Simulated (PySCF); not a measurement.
# C3H5Cl3OSi: results and run times by method

C3H5Cl3OSi (SMILES O=C([SiH3])CC(Cl)(Cl)Cl) has 13 atoms, and is taken here as neutral and with spin multiplicity 1. An NMR calculation at the BHandHLYP/pcSseg-1 level (189 basis functions) needed 19 s in PySCF, on 1 thread of an Intel Xeon 6975P-C (Granite Rapids). Every run below took under a minute.

Neighbour distances include: C–Cl 1.76 to 1.80 Å, Si–C 1.93 Å, C–O 1.22 Å, C–C 1.51 to 1.54 Å. NMR calculation, computed with PySCF 2.14.0 (with in-house routines). Settings: pcSseg-1 (189 functions); density fitting; continuum solvent, dimethylsulfoxide. BHandHLYP took 19 s on 1 thread of an Intel Xeon 6975P-C (Granite Rapids). Result: mean C shielding 38.4 ppm, mean H shielding 27.98 ppm, HOMO–LUMO gap 8.39 eV.

Another geometry was used too. Neighbour distances include: C–Cl 1.78 Å, Si–C 1.93 Å, C–O 1.21 Å, C–C 1.51 to 1.54 Å. NMR calculation, computed with PySCF 2.14.0 (with in-house routines). Settings: pcSseg-1 (189 functions); density fitting; continuum solvent, dimethylsulfoxide. KT2 took 15 s on 1 thread of an Intel Xeon 6975P-C (Granite Rapids). Result: mean C shielding 42.8 ppm, mean H shielding 27.38 ppm, HOMO–LUMO gap 3.14 eV.

Each time is the wall time of a single run on a shared host, where other jobs can slow it. Results belong to these settings; their convergence is not shown here.
